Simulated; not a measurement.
# The cost of calculations on C2H3N

C2H3N (SMILES CC#N) has 6 atoms, and is taken here as neutral and with spin multiplicity 3, which need not be its ground state. A run at the B3LYP-D4/def2-TZVP level (111 basis functions) took 47 s, on 4 threads of an Intel Xeon at 2.5 GHz (Skylake/Cascade Lake). Every run below took under a minute.

Neighbour distances: C–N 1.15 Å, C–C 1.45 Å, C–H 1.09 Å. Single point with forces, run with an electronic-structure code. Settings: def2-TZVP (111 functions); unrestricted. B3LYP-D4 took 47 s on 4 threads of an Intel Xeon at 2.5 GHz (Skylake/Cascade Lake). Result: energy −132.56563 hartree, dipole 3.06 D.

Another geometry was used too. Neighbour distances: C–N 1.14 Å, C–C 1.44 Å, C–H 1.09 Å. Single point, computed with an electronic-structure code. Settings: def2-SVP (57 functions); unrestricted; no search from other starts. r²SCAN-D4 took 2.1 s on 4 threads of an Intel Xeon Platinum 8488C (Sapphire Rapids). Result: energy −132.31927 hartree.

The B3LYP-D4/def2-TZVP run was launched with `dft run input.yaml --threads 4 --pin off --max-ram 11264MiB --backend cpu --events-out ev --progress --plain --runs-dir out`.

Each time is the wall time of a single run on a host shared with other jobs, which makes it rough. The times of the program are those of a development build of December 2026. Unless noted, its times include a search for a lower state from other starts. The results hold for the settings shown, and need not be converged.
